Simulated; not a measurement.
# What HF and r²SCAN cost for GaH2SO2F

GaH2SO2F (SMILES O=[SH][Ga]([OH])[F]) has 7 atoms, and is taken here as neutral and with spin multiplicity 1. A run at the r²SCAN-D4/def2-SVP level (102 basis functions) finished in 5.4 s, on 1 thread of an Intel Xeon at 2.5 GHz (Skylake/Cascade Lake).

Neighbour distances include: Ga–S 2.39 Å, Ga–F 1.79 Å, Ga–O 1.75 Å, S–O 1.46 Å. Single points, computed with an electronic-structure code. Hardware for each run: 1 thread of an Intel Xeon at 2.5 GHz (Skylake/Cascade Lake).

| Method | Basis | Energy (hartree) | Wall time | Notes |
| --- | --- | --- | --- | --- |
| r²SCAN-D4 | def2-SVP (102 functions) | −2573.83562 | 5.4 s | no search from other starts |
| HF | STO-3G (44 functions) | −2540.76193 | 1.3 s |  |

No ratio is drawn from the two times, since the runs differ in settings.

The r²SCAN-D4/def2-SVP run was launched with `dft run input.yaml --threads 1 --pin off --max-ram 2610MiB --events-out events.jsonl --progress --plain --runs-dir runs`.

Each time is the wall time of a single run on a host shared with other jobs, which makes it rough. The times of the program are those of a development build of December 2026. Unless noted, its times include a search for a lower state from other starts. The results hold for the settings shown, and need not be converged.
